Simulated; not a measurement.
# How long does CCSD(T) take for C2H3S2?

C2H3S2 has 7 atoms, and is taken here with a charge of +1 and with spin multiplicity 1. A run at the CCSD(T)/def2-TZVPP level (188 basis functions) needed 44 s, on 2 threads of an Arm Neoverse V2. Every run below took under a minute.

Neighbour distances: S–S 1.86 Å, C–S 1.57 to 1.80 Å, C–C 1.54 Å, C–H 1.08 to 1.09 Å. Single points, run with an electronic-structure code. Settings: def2-TZVPP (188 functions). Hardware for each run: 2 threads of an Arm Neoverse V2.
- PBE-D4: 1.7 s; energy −873.60404 hartree
- r²SCAN-D4: 3.8 s; energy −873.93247 hartree
- B3LYP-D4: 2.2 s; energy −874.06504 hartree
- PBE0-D4: 2.5 s; energy −873.65831 hartree, HOMO–LUMO gap 4.66 eV
- ωB97M-V: 8.0 s; energy −873.93642 hartree
- CCSD(T) (12 frozen orbitals): 44 s; energy −872.90218 hartree, correlation energy −0.75011 hartree

At the same numerical settings on the same kind of machine, r²SCAN-D4 took about 2.2 times as long as PBE-D4, ωB97M-V about 4.7 times and CCSD(T) about 26 times.

The CCSD(T) run was launched with `dft run in.yaml --threads 2 --pin off --events-out ev --progress --plain --max-ram 4352MiB`.

Times are wall-clock times, each measured once on a host shared with other jobs, which makes it rough. The times of the program are those of a development build of December 2026. Unless noted, its times include a search for a lower state from other starts. The results hold for the settings shown, and need not be converged.
